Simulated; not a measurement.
# How long does HSE06 take for BeSi17N24?

The system is a supercell of composition BeSi17N24. A run at the HSE06 level (42 atoms, 1×1×1 shifted k mesh) took 12 s, on one NVIDIA GB300 GPU and 8 threads of an Arm Neoverse V2. Every run below took under a minute.

Cell: 42 atoms, edges of 7.625, 7.625 and 8.731 Å, angles of 90°, 90° and 120°, 10.47 Å³ per atom. Single point with forces, populations and analysis of states, computed with an electronic-structure code. Settings: plane waves to 420 eV with PAW; a 1×1×1 shifted k mesh; no spin polarisation; symmetry off. HSE06 took 12 s on one NVIDIA GB300 GPU and 8 threads of an Arm Neoverse V2. Result: gap 0.47 eV, largest force 0.381 eV/Å.

At one k point in this cell, the results of HSE06 may be off.

Starting cell: 42 atoms, edges of 7.625, 7.625 and 8.731 Å, angles of 90°, 90° and 120°, 10.47 Å³ per atom. Its atoms' positions may differ from those above. Relaxation of the atoms, run with an electronic-structure code. Further output: populations. Settings: plane waves to 420 eV with PAW; a 1×1×1 shifted k mesh; no spin polarisation; symmetry off. PBEsol took 6.0 s on one NVIDIA GB300 GPU and 8 threads of an Arm Neoverse V2. Result: gap 0.05 eV.

The HSE06 run was launched with `dft run in.yaml --threads 8 --pin off --max-ram 76000MiB --runs-dir r --events-out ev --progress --plain --backend cuda --devices 0,`.

Each time is the wall time of a single run on a host shared with other jobs, which makes it rough. Other jobs may have used the GPU too. The program was a development build of December 2026, and later builds may differ in speed. Gaps lie between the cell's highest filled and lowest empty level on the k mesh. The 1×1×1 mesh is coarse, and a denser one would cost more. Results belong to these settings; their convergence is not shown here.
